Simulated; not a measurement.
# How long does r²SCAN take for AlSnSiH3F2?

AlSnSiH3F2 (SMILES [F][Al]([F])[SiH2][SnH]) has 8 atoms, and is taken here as neutral and with spin multiplicity 1. A run at the r²SCAN-D4/def2-SVP level (105 basis functions) took 1.4 s, on 2 threads of an Intel Xeon 6975P-C (Granite Rapids). Every run below took under ten seconds.

Neighbour distances include: Sn–Si 2.58 Å, Al–Si 2.44 Å, Al–F 1.66 to 1.67 Å, Sn–H 1.81 Å. Single points, run with an electronic-structure code. Each run used 2 threads of an Intel Xeon 6975P-C (Granite Rapids).
- r²SCAN-D4 (def2-SVP, 105 functions; no search from other starts; core potential): 1.4 s; energy −947.45822 hartree, HOMO–LUMO gap 2.30 eV
- HF (STO-3G, 58 functions): 0.63 s; energy −6685.77116 hartree

No cost ratio is given, since the runs differ in settings.

The r²SCAN-D4/def2-SVP run was launched with `dft run input.yaml --threads 2 --pin off --max-ram 4350MiB --events-out events.jsonl --progress --plain --runs-dir runs`.

Times are wall-clock times, each measured once on a shared host, where other jobs can slow it. The program was a development build of December 2026, and later builds may differ in speed. Unless noted, its times include a search for a lower state from other starts. Results belong to these settings; their convergence is not shown here.
